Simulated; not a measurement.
# The cost of calculations on LuF

The system is a crystal of composition LuF. A run at the r²SCAN level (4 atoms, 12×12×12 k mesh) finished in 1.9 min, on 1 thread of an Intel Xeon at 2.5 GHz (Skylake/Cascade Lake). Every run below took under five minutes.

Cell: 4 atoms, space group R-3m, edges of 6.725 Å, angles of 31.5°, 18.40 Å³ per atom. Single points with forces and stress, computed with an electronic-structure code. Settings: a 12×12×12 k mesh; no spin polarisation. Each run used 1 thread of an Intel Xeon at 2.5 GHz (Skylake/Cascade Lake).
- PBE (plane waves to 420 eV with PAW; also bands on a path, DOS, Bader charges, populations and fields on a grid): 3.9 min; no gap, pressure 0.0 GPa, largest force 0.002 eV/Å
- r²SCAN (plane waves to 500 eV with PAW): 1.9 min; no gap, pressure −2.7 GPa, largest force 0.330 eV/Å

No cost ratio is given, since the runs differ in settings.

The r²SCAN run was launched with `dft run input.yaml --threads 1 --pin off --max-ram 2560MiB --backend cpu --events-out ev --progress --plain --runs-dir out`.

Times are wall-clock times, each measured once on a shared host, where other jobs can slow it. The program was a development build of December 2026, and later builds may differ in speed. The results hold for the settings shown, and need not be converged.
